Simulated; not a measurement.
# The cost of calculations on C3LiO

C3LiO has 5 atoms, and is taken here as neutral and with spin multiplicity 2. A run at the CCSD(T)/def2-SVP level (65 basis functions) took 8.7 s, on 1 thread of an Arm Neoverse V1. Every run below took under ten seconds.

Neighbour distances: C–O 1.23 Å, C–C 1.35 to 1.46 Å, Li–O 1.96 Å, Li–C 2.08 to 2.09 Å. Single points, computed with an electronic-structure code. Settings: unrestricted. Hardware for each run: 1 thread of an Arm Neoverse V1.

| Method | Basis | Energy (hartree) | Correlation energy (hartree) | Wall time | Notes |
| --- | --- | --- | --- | --- | --- |
| MP2 | def2-TZVPP (143 functions) | −196.56391 | −0.69531 | 5.1 s | 4 frozen orbitals |
| CCSD(T) | def2-SVP (65 functions) | −196.21832 | −0.58028 | 8.7 s | 4 frozen orbitals |

No cost ratio is given, since the runs differ in settings.

Another geometry was used too. Neighbour distances: C–O 1.22 Å, C–C 1.37 to 1.49 Å, Li–O 1.97 Å, Li–C 1.97 to 2.09 Å. Single point, computed with an electronic-structure code. Settings: def2-SVP (65 functions); unrestricted; no search from other starts. r²SCAN-D4 took 3.3 s on 1 thread of an Arm Neoverse V1. Result: energy −196.68145 hartree.

The CCSD(T)/def2-SVP run was launched with `dft run input.yaml --threads 1 --pin off --max-ram 2610MiB --events-out events.jsonl --progress --plain --runs-dir runs`.

Times are wall-clock times, each measured once on a shared host, where other jobs can slow it. The times of the program are those of a development build of December 2026. Unless noted, its times include a search for a lower state from other starts. Results belong to these settings; their convergence is not shown here.
